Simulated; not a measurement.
# The cost of calculations on Fe2O2

Fe2O2 has 4 atoms, and is taken here with a charge of +1 and with spin multiplicity 2. A run at the PBE0-D4/def2-TZVP level (152 basis functions) needed 4.8 s, on 4 threads of an AMD EPYC 9R45 (Zen 5), building on an earlier run.

Neighbour distances: Fe–O 1.88 to 2.05 Å, O–O 1.52 Å. Single points, computed with an electronic-structure code. Settings: def2-TZVP (152 functions); unrestricted; no search from other starts; started from an earlier run. Hardware for each run: 4 threads of an AMD EPYC 9R45 (Zen 5).
- PBE-D4 (also forces): 2.8 s; energy −2676.98258 hartree
- r²SCAN-D4: 6.0 s; energy −2677.48845 hartree
- LC-ωPBE: 4.0 s; energy −2677.08052 hartree
- PBE0-D4: 4.8 s; energy −2676.98006 hartree
- ωB97M-V: 15 s; energy −2677.38888 hartree

No ratio to PBE-D4 is drawn for the higher levels, since the runs differ in settings. ⟨S²⟩ of the unrestricted determinant reaches 4.71, against 0.75 for a pure spin state.

The PBE0-D4 run was launched with `dft run in.yaml --threads 4 --pin off --events-out ev --progress --plain --max-ram 3916MiB`.

Times are wall-clock times, each measured once on a host shared with other jobs, which makes it rough. The times of the program are those of a development build of December 2026. Results belong to these settings; their convergence is not shown here.
